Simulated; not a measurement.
# The cost of calculations on GeTe2

GeTe2 has 3 atoms, and is taken here with a charge of −1 and with spin multiplicity 2. A run at the CCSD(T)/def2-SVPD level (108 basis functions) took 33 s, on 4 threads of an Arm Neoverse N1, building on an earlier run. Every run below took under a minute.

Neighbour distances: Te–Te 2.72 Å, Ge–Te 2.48 Å. Single points, run with an electronic-structure code. Settings: unrestricted; no search from other starts; core potential; started from an earlier run. Each run used 4 threads of an Arm Neoverse N1.

| Method | Basis | Energy (hartree) | Correlation energy (hartree) | Wall time | Notes |
| --- | --- | --- | --- | --- | --- |
| BLYP-D4 | def2-TZVPD (172 functions) | −2613.13928 | – | 6.0 s |  |
| PBE-D4 | def2-TZVPD (172 functions) | −2612.85033 | – | 6.0 s | also forces |
| r²SCAN-D4 | def2-TZVPD (172 functions) | −2613.36670 | – | 14 s |  |
| LC-ωPBE | def2-TZVPD (172 functions) | −2612.92445 | – | 18 s |  |
| PBE0-D4 | def2-TZVPD (172 functions) | −2612.92821 | – | 11 s |  |
| CCSD(T) | def2-SVPD (108 functions) | −2609.66847 | −0.48182 | 33 s | 17 frozen orbitals |

No ratio to PBE-D4/def2-TZVPD is drawn for the higher levels, since the runs differ in settings.

The CCSD(T)/def2-SVPD run was launched with `dft run in.yaml --threads 4 --pin off --events-out ev --progress --plain --max-ram 3916MiB`.

Each time is the wall time of a single run on a shared host, where other jobs can slow it. The times of the program are those of a development build of December 2026. The results hold for the settings shown, and need not be converged.
